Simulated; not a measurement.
What PBE and RPA@PBE cost for Zr3

Zr3 has 3 atoms, and is taken here with a charge of −1 and with spin multiplicity 4, which need not be its ground state. A run at the RPA@PBE/def2-TZVPD level (120 basis functions) needed 4.8 s, on 4 threads of an Arm Neoverse V1, building on an earlier run. Every run below took under a minute.

Neighbour distances: Zr–Zr 2.64 Å. Single points, run with an electronic-structure code. Settings: def2-TZVPD (120 functions); unrestricted; no search from other starts; core potential; started from an earlier run. Each run used 4 threads of an Arm Neoverse V1.

Method      Energy (hartree)  Correlation energy (hartree)  Wall time  Notes
PBE-D4      −141.02955        –                             3.5 s
r²SCAN-D4   −141.02257        –                             18 s
BHLYP-D4    −140.62909        –                             19 s
LC-ωPBE     −140.88592        –                             19 s
r²SCAN0-D4  −140.89193        –                             21 s
PBE-QIDH    −140.67065        –                             7.5 s      no frozen orbitals
RPA@PBE     −140.62767        −1.43266                      4.8 s      no frozen orbitals

No ratio to PBE-D4 is drawn for the higher levels, because of a start from an earlier run. The highest filled level lies above zero in at least one run, where the extra charge is then held only by the finite basis. ⟨S²⟩ of the unrestricted determinant reaches 5.50, against 3.75 for a pure spin state.

The RPA@PBE run was launched with:
    dft run in.yaml --threads 4 --pin off --events-out ev --progress --plain --max-ram 3916MiB

Each time is the wall time of a single run on a shared host, where other jobs can slow it. The times of the program are those of a development build of December 2026. Results belong to these settings; their convergence is not shown here.
